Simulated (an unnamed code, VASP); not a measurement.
# How long does r²SCAN take for BrCl?

The system is a crystal of composition BrCl. A relaxation of cell and atoms at the r²SCAN+rVV10 level (2 atoms, 8×8×8 k mesh) needed 7.8 s in the unnamed code, on 2 threads of an AMD EPYC 7R13 (Zen 3).

Starting cell: 2 atoms, space group Fm-3m, edges of 4.110 Å, angles of 60°, 24.55 Å³ per atom. Relaxation of cell and atoms, computed with the unnamed code. Settings: plane waves to 500 eV with PAW; an 8×8×8 k mesh; no spin polarisation. r²SCAN+rVV10 took 7.8 s on 2 threads of an AMD EPYC 7R13 (Zen 3). Result: relaxed volume 25.32 Å³/atom, no gap.

The cell is the same as at the start above. Single point, run with VASP 6.6.1. Settings: plane waves to 500 eV with PAW (Br, Cl); a 6×6×6 k mesh; no spin polarisation; PBEsol. Result: no gap, pressure 0.0 GPa.

The r²SCAN+rVV10 run was launched with `dft run input.yaml --threads 2 --pin off --max-ram 20275MiB --backend cpu --events-out ev --progress --plain --runs-dir out`.

Each time is the wall time of a single run on a host shared with other jobs, which makes it rough. The unnamed code was a development build of December 2026, and later builds may differ in speed. Results belong to these settings; their convergence is not shown here.
